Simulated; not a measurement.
# CHAlCaFO: results and run times by method

CHAlCaFO has 6 atoms, and is taken here with a charge of −1 and with spin multiplicity 3, which need not be its ground state. A run at the CCSD(T)/def2-SVPD level (125 basis functions) took 87 s, on 2 threads of an Arm Neoverse V1. Every run below took under five minutes.

Neighbour distances include: Ca–Al 2.89 Å, Ca–O 2.12 Å, Ca–C 2.45 Å, Al–F 1.71 Å. Single points, computed with an electronic-structure code. Settings: unrestricted. Each run used 2 threads of an Arm Neoverse V1.

| Method | Basis | Energy (hartree) | Correlation energy (hartree) | Wall time | Notes |
| --- | --- | --- | --- | --- | --- |
| PBE0 | def2-TZVPD (205 functions) | −1133.51082 | – | 15 s | also forces |
| MP2 | def2-TZVPPD (218 functions) | −1132.58453 | −0.92412 | 30 s | 13 frozen orbitals |
| CCSD(T) | def2-SVPD (125 functions) | −1132.00803 | −0.76367 | 87 s | 13 frozen orbitals |

No ratio to PBE0/def2-TZVPD is drawn for MP2/def2-TZVPPD or CCSD(T)/def2-SVPD, since the runs differ in settings. The highest filled level lies above zero in at least one run, where the extra charge is then held only by the finite basis.

The CCSD(T)/def2-SVPD run was launched with `dft run input.yaml --threads 2 --pin off --max-ram 4350MiB --events-out events.jsonl --progress --plain --runs-dir runs`.

Times are wall-clock times, each measured once on a host shared with other jobs, which makes it rough. The times of the program are those of a development build of December 2026. Unless noted, its times include a search for a lower state from other starts. Results belong to these settings; their convergence is not shown here.
